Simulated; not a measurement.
# CH2OSn at 2 levels of theory: results, times and hardware

CH2OSn (SMILES [CH2]1[O][Sn]1) has 5 atoms, and is taken here as neutral and with spin multiplicity 3, which need not be its ground state. A run at the r²SCAN-D4/def2-SVP level (64 basis functions) finished in 3.0 s, on 1 thread of an Arm Neoverse V1. Every run below took under ten seconds.

Neighbour distances: Sn–O 2.26 Å, Sn–C 2.52 Å, C–O 1.29 Å, C–H 1.09 Å. Single points, computed with an electronic-structure code. Settings: unrestricted. Each run used 1 thread of an Arm Neoverse V1.

| Method | Basis | Energy (hartree) | Wall time | Notes |
| --- | --- | --- | --- | --- |
| r²SCAN-D4 | def2-SVP (64 functions) | −328.69705 | 3.0 s | no search from other starts; core potential |
| HF | STO-3G (39 functions) | −6075.58728 | 1.4 s |  |

No cost ratio is given, since the runs differ in settings.

The r²SCAN-D4/def2-SVP run was launched with `dft run input.yaml --threads 1 --pin off --max-ram 2610MiB --events-out events.jsonl --progress --plain --runs-dir runs`.

Each time is the wall time of a single run on a shared host, where other jobs can slow it. The times of the program are those of a development build of December 2026. Unless noted, its times include a search for a lower state from other starts. Results belong to these settings; their convergence is not shown here.
